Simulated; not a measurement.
# What PBE and HSE06 cost for In3Bi2As

The system is a crystal of composition In3Bi2As. A run at the HSE06 level (6 atoms, 4×4×4 k mesh) needed 2.2 min, on 4 threads of an Arm Neoverse V2. Every run below took under five minutes.

Cell: 6 atoms, space group I-4m2, edges of 10.355 Å, angles of 154.2°, 154.2° and 36.8°, 34.96 Å³ per atom. Single points with forces and stress, run with an electronic-structure code. Settings: no spin polarisation.
- PBE (plane waves to 420 eV with PAW; 8×8×8 mesh; also bands on a path): 34 s on 2 threads of an Arm Neoverse V1; no gap, pressure 1.6 GPa, largest force 0.031 eV/Å
- r²SCAN (plane waves to 500 eV with PAW; 6×6×6 mesh): 32 s on 2 threads of an Arm Neoverse V1; no gap, pressure 0.0 GPa, largest force 0.003 eV/Å
- HSE06 (plane waves to 420 eV with PAW; 4×4×4 mesh; also fields on a grid): 2.2 min on 4 threads of an Arm Neoverse V2; no gap, pressure 0.0 GPa, largest force 0.032 eV/Å
- HSE06 (plane waves to 420 eV with PAW; 4×4×4 mesh; also bands on a path and fields on a grid): 1.9 min on one NVIDIA H100 GPU and 2 threads of an AMD EPYC 7R13 (Zen 3); no gap, pressure 0.0 GPa, largest force 0.032 eV/Å

No ratio to PBE is drawn for r²SCAN, HSE06 (CPU) or HSE06 (GPU), since the runs differ in hardware or settings.

Starting cell: 6 atoms, space group I-4m2, edges of 10.518 Å, angles of 154.3°, 154.3° and 36.7°, 36.44 Å³ per atom. Relaxation of cell and atoms, computed with an electronic-structure code. Settings: plane waves to 500 eV with PAW; an 8×8×8 k mesh; no spin polarisation. r²SCAN took 3.0 min on 2 threads of an AMD EPYC 7R13 (Zen 3). Result: relaxed volume 34.96 Å³/atom, no gap.

The HSE06 (CPU) run was launched with `dft run input.yaml --threads 4 --pin off --max-ram 4608MiB --backend cpu --events-out ev --progress --plain --runs-dir out`.

Times are wall-clock times, each measured once on a host shared with other jobs, which makes it rough. Other jobs may have used the GPU too. The times of the program are those of a development build of December 2026. The 4×4×4 mesh is coarse, and a denser one would cost more. The results hold for the settings shown, and need not be converged.
